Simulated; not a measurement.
# C2H6B2 at 11 levels of theory: results, times and hardware

C2H6B2 (SMILES BC(B)=C) has 10 atoms, and is taken here as neutral and with spin multiplicity 1. A run at the CCSD(T)/def2-TZVPP level (208 basis functions) finished in 38 s, on 2 threads of an AMD EPYC 9B14.

Neighbour distances: C–C 1.35 Å, B–C 1.55 Å, C–H 1.09 Å, B–H 1.20 Å. Single points, computed with an electronic-structure code.

| Method | Basis | Energy (hartree) | Correlation energy (hartree) | HOMO–LUMO gap (eV) | Wall time | Hardware | Notes |
| --- | --- | --- | --- | --- | --- | --- | --- |
| LDA | def2-TZVPP (208 functions) | −128.13831 | – | 3.40 | 0.85 s | 2 threads, AMD EPYC 9B14 |  |
| revPBE-D4 | def2-TZVPP (208 functions) | −129.47105 | – | 3.68 | 1.2 s | 2 threads, AMD EPYC 9B14 |  |
| B97M-V | def2-TZVPP (208 functions) | −129.51797 | – | 4.26 | 4.8 s | 2 threads, AMD EPYC 9B14 |  |
| r²SCAN-D4 | def2-TZVPP (208 functions) | −129.40195 | – | – | 4.3 s | 2 threads, Arm Neoverse V1 |  |
| HSE06-D4 | def2-TZVPP (208 functions) | −129.30929 | – | 5.22 | 2.0 s | 2 threads, AMD EPYC 9B14 |  |
| PBE0-D4 | def2-TZVPP (208 functions) | −129.31871 | – | 6.01 | 1.8 s | 2 threads, AMD EPYC 9B14 |  |
| ωB97X-V | def2-TZVPP (208 functions) | −129.45912 | – | 10.69 | 4.7 s | 2 threads, AMD EPYC 9B14 |  |
| B2PLYP | def2-TZVPP (208 functions) | −129.36530 | – | – | 3.4 s | 2 threads, AMD EPYC 9B14 | 4 frozen orbitals |
| MP2 | def2-QZVPP (408 functions) | −129.14526 | −0.54940 | – | 14 s | 2 threads, AMD EPYC 9B14 | 4 frozen orbitals |
| RPA@PBE | def2-TZVPP (208 functions) | −129.48052 | −0.92553 | – | 3.4 s | 2 threads, AMD EPYC 9B14 | 4 frozen orbitals |
| CCSD(T) | def2-TZVPP (208 functions) | −129.17506 | −0.58524 | – | 38 s | 2 threads, AMD EPYC 9B14 | 4 frozen orbitals |

With matching settings and hardware, B2PLYP/def2-TZVPP took about 2.7 times as long as revPBE-D4/def2-TZVPP, RPA@PBE/def2-TZVPP about 2.7 times and CCSD(T)/def2-TZVPP about 30 times. No ratio to revPBE-D4/def2-TZVPP is drawn for r²SCAN-D4/def2-TZVPP or MP2/def2-QZVPP, since the runs differ in hardware or settings.

The CCSD(T)/def2-TZVPP run was launched with `dft run in.yaml --threads 2 --pin off --events-out ev --progress --plain --max-ram 4352MiB`.

Times are wall-clock times, each measured once on a host shared with other jobs, which makes it rough. The times of the program are those of a development build of December 2026. Unless noted, its times include a search for a lower state from other starts. Results belong to these settings; their convergence is not shown here.
